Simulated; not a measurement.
# Timings for C3H9ClSn: r²SCAN, CCSD(T) and more

C3H9ClSn (SMILES C[CH2][SnH]([CH3])[Cl]) has 14 atoms, and is taken here as neutral and with spin multiplicity 1. A run at the CCSD(T)/def2-SVP level (131 basis functions) took 40 s, on 2 threads of an Arm Neoverse V1. Every run below took under a minute.

Neighbour distances include: Sn–Cl 2.40 Å, Sn–C 2.16 to 2.18 Å, C–C 1.53 Å, Sn–H 1.74 Å. Single points, run with an electronic-structure code. Settings: core potential. Each one ran with 2 threads of an Arm Neoverse V1.

| Method | Basis | Energy (hartree) | Correlation energy (hartree) | HOMO–LUMO gap (eV) | Dipole (D) | Wall time | Notes |
| --- | --- | --- | --- | --- | --- | --- | --- |
| PBE0 | def2-SVPD (191 functions) | −793.75715 | – | 7.32 | 3.48 | 10 s | also forces |
| MP2 | def2-TZVPP (311 functions) | −792.85071 | −1.05698 | – | – | 14 s | 12 frozen orbitals |
| CCSD(T) | def2-SVP (131 functions) | −792.27096 | −0.77534 | – | – | 40 s | 12 frozen orbitals |

No ratio to PBE0/def2-SVPD is drawn for MP2/def2-TZVPP or CCSD(T)/def2-SVP, since the runs differ in settings.

Another geometry was used too. Neighbour distances include: Sn–Cl 2.32 Å, Sn–C 2.20 to 2.22 Å, C–C 1.51 Å, Sn–H 1.73 Å. Single point, computed with an electronic-structure code. Settings: def2-SVP (131 functions); no search from other starts; core potential. r²SCAN-D4 took 3.6 s on 2 threads of an Arm Neoverse V1. Result: energy −794.00682 hartree.

The CCSD(T)/def2-SVP run was launched with `dft run input.yaml --threads 2 --pin off --max-ram 4350MiB --events-out events.jsonl --progress --plain --runs-dir runs`.

Times are wall-clock times, each measured once on a shared host, where other jobs can slow it. The program was a development build of December 2026, and later builds may differ in speed. Unless noted, its times include a search for a lower state from other starts. Results belong to these settings; their convergence is not shown here.
